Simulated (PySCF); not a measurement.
# The cost of calculations on C5H3F

C5H3F (SMILES C#CC1=CC1F) has 9 atoms, and is taken here as neutral and with spin multiplicity 1. An NMR calculation at the B3LYP/pcSseg-2 level (258 basis functions) took 22 s in PySCF, on 1 thread of an Arm Neoverse V1. Every run below took under a minute.

Neighbour distances: C–F 1.37 Å, C–C 1.21 to 1.48 Å, C–H 1.07 to 1.10 Å. NMR calculations, run with PySCF 2.14.0 (with in-house routines). Settings: pcSseg-2 (258 functions); density fitting.

| Method | Mean C shielding (ppm) | Mean H shielding (ppm) | HOMO–LUMO gap (eV) | Wall time | Hardware |
| --- | --- | --- | --- | --- | --- |
| B97-D | 79.6 | 25.86 | 4.20 | 34 s | 1 thread, Arm Neoverse V1 |
| PBE | 75.5 | 25.62 | 4.13 | 34 s | 1 thread, Arm Neoverse V1 |
| B3LYP | 76.8 | 25.88 | 5.75 | 22 s | 1 thread, Arm Neoverse V1 |
| PBE0 | 81.0 | 25.73 | 6.18 | 47 s | 1 thread, Arm Neoverse N1 |

On like hardware and at like settings, B3LYP took about 0.66 times as long as PBE. A ratio under one can come from fewer iterations or a quieter host. No ratio to PBE is drawn for PBE0, since the runs differ in hardware.

Times are wall-clock times, each measured once on a shared host, where other jobs can slow it. Results belong to these settings; their convergence is not shown here.
